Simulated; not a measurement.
# How long does CCSD(T) take for CH6AlFOSi?

CH6AlFOSi (SMILES F[CH2][AlH][O][SiH3]) has 11 atoms, and is taken here as neutral and with spin multiplicity 1. A run at the CCSD(T)/def2-TZVPP level (261 basis functions) took 3.0 min, on 4 threads of an Arm Neoverse V1. Every run below took under five minutes.

Neighbour distances include: Si–O 1.63 Å, Al–O 1.68 Å, Al–C 1.98 Å, C–F 1.40 Å. Single points, computed with an electronic-structure code. Hardware for each run: 4 threads of an Arm Neoverse V1.

| Method | Basis | Energy (hartree) | Correlation energy (hartree) | HOMO–LUMO gap (eV) | Dipole (D) | Wall time | Notes |
| --- | --- | --- | --- | --- | --- | --- | --- |
| PBE-D4 | def2-TZVPP (261 functions) | −748.36753 | – | 4.68 | 1.73 | 2.8 s | also forces |
| r²SCAN-D4 | def2-TZVPP (261 functions) | −748.73373 | – | 5.34 | 1.79 | 6.0 s | also forces |
| PBE0-D4 | def2-TZVPP (261 functions) | −748.42781 | – | 6.88 | – | 3.4 s |  |
| ωB97M-V | def2-TZVPP (261 functions) | −748.77857 | – | 10.70 | 1.86 | 13 s | also forces |
| ωB97X-V | def2-TZVPP (261 functions) | −748.73541 | – | 11.16 | – | 9.0 s |  |
| B2PLYP | def2-TZVPP (261 functions) | −748.51661 | – | – | – | 6.0 s | 13 frozen orbitals |
| MP2 | def2-QZVPP (491 functions) | −747.66790 | −0.92571 | – | – | 24 s | 13 frozen orbitals |
| CCSD(T) | def2-TZVPP (261 functions) | −747.64275 | −0.92768 | – | – | 3.0 min | 13 frozen orbitals |

With matching settings and hardware, r²SCAN-D4/def2-TZVPP took about 2.2 times as long as PBE-D4/def2-TZVPP, and ωB97M-V/def2-TZVPP about 4.7 times. No ratio to PBE-D4/def2-TZVPP is drawn for the other higher levels, since the runs differ in settings.

The CCSD(T)/def2-TZVPP run was launched with `dft run in.yaml --threads 4 --pin off --events-out ev --progress --plain --max-ram 10444MiB`.

Times are wall-clock times, each measured once on a host shared with other jobs, which makes it rough. The times of the program are those of a development build of December 2026. Unless noted, its times include a search for a lower state from other starts. Results belong to these settings; their convergence is not shown here.
